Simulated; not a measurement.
# The cost of calculations on C2H3AgO2

C2H3AgO2 has 8 atoms, and is taken here as neutral and with spin multiplicity 3, which need not be its ground state. A run at the PBE0-D4/def2-TZVP level (182 basis functions) needed 12 s, on 4 threads of an Arm Neoverse V2.

Neighbour distances: Ag–O 1.96 Å, Ag–C 1.98 Å, C–O 1.13 to 1.39 Å, C–H 1.11 Å. Single points, computed with an electronic-structure code. Settings: def2-TZVP (182 functions); unrestricted; no search from other starts; core potential. Each run used 4 threads of an Arm Neoverse V2.

| Method | Energy (hartree) | Wall time | Notes |
| --- | --- | --- | --- |
| PBE-D4 | −375.18147 | 7.0 s | started from an earlier run |
| r²SCAN-D4 | −375.34976 | 16 s | started from an earlier run |
| PBE0-D4 | −375.14801 | 12 s |  |

No ratio to PBE-D4 is drawn for r²SCAN-D4 or PBE0-D4, because of different settings or a start from an earlier run.

The PBE0-D4 run was launched with `dft run in.yaml --threads 4 --pin off --events-out ev --progress --plain --max-ram 3916MiB`.

Each time is the wall time of a single run on a shared host, where other jobs can slow it. The program was a development build of December 2026, and later builds may differ in speed. Results belong to these settings; their convergence is not shown here.
